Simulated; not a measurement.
Ti3SnO8: results and run times by method

The system is a crystal of composition Ti3SnO8. A run at the r²SCAN level (12 atoms, 8×8×4 k mesh) needed 35 s, on 4 threads of an AMD EPYC 9R45 (Zen 5).

Cell: 12 atoms, space group P-4m2, edges of 3.839, 3.839 and 10.044 Å, angles of 90°, 12.33 Å³ per atom. Single points with forces and stress, run with an electronic-structure code. Settings: no spin polarisation. Hardware for each run: 4 threads of an AMD EPYC 9R45 (Zen 5).

Method  Basis        k mesh  Gap (eV)  Pressure (GPa)  Largest force (eV/Å)  Wall time  Notes
PBE     PAW, 420 eV  4×4×2   2.13      0.0             0.013                 1.2 s
PBEsol  PAW, 420 eV  8×8×4   2.10      −5.6            0.125                 21 s       also bands on a path, DOS, populations and fields on a grid
r²SCAN  PAW, 500 eV  8×8×4   2.50      −5.2            0.142                 35 s       also bands on a path, DOS, populations and fields on a grid

No ratio to PBE is drawn for r²SCAN, since the runs differ in settings.

The r²SCAN run was launched with:
    dft run input.yaml --threads 4 --pin off --max-ram 8192MiB --backend cpu --events-out ev --progress --plain --runs-dir out

Each time is the wall time of a single run on a shared host, where other jobs can slow it. The times of the program are those of a development build of December 2026. Gaps are read on the k mesh, which can miss the band edges. Results belong to these settings; their convergence is not shown here.
